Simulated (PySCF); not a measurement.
# The cost of calculations on CuICl

CuICl has 3 atoms, and is taken here with a charge of +1 and with spin multiplicity 1. A run at the PBE0-D3(BJ)/def2-QZVP level (236 basis functions) took 9.3 s in PySCF, on 1 thread of an Intel Xeon Platinum 8581C (Emerald Rapids).

Neighbour distances: I–Cl 2.42 Å, Cu–Cl 2.23 Å. Single points, computed with PySCF 2.14.0 (with in-house routines). Settings: density fitting; core potential. Each run used 1 thread of an Intel Xeon Platinum 8581C (Emerald Rapids).
- HSE06 (def2-TZVP, 132 functions): 9.7 s; energy −2397.81052 hartree, HOMO–LUMO gap 2.79 eV
- PBE0-D3(BJ) (def2-QZVP, 236 functions): 9.3 s; energy −2397.85228 hartree, HOMO–LUMO gap 3.61 eV

No ratio is drawn from the two times, since the runs differ in settings.

Times are wall-clock times, each measured once on a host shared with other jobs, which makes it rough. The results hold for the settings shown, and need not be converged.
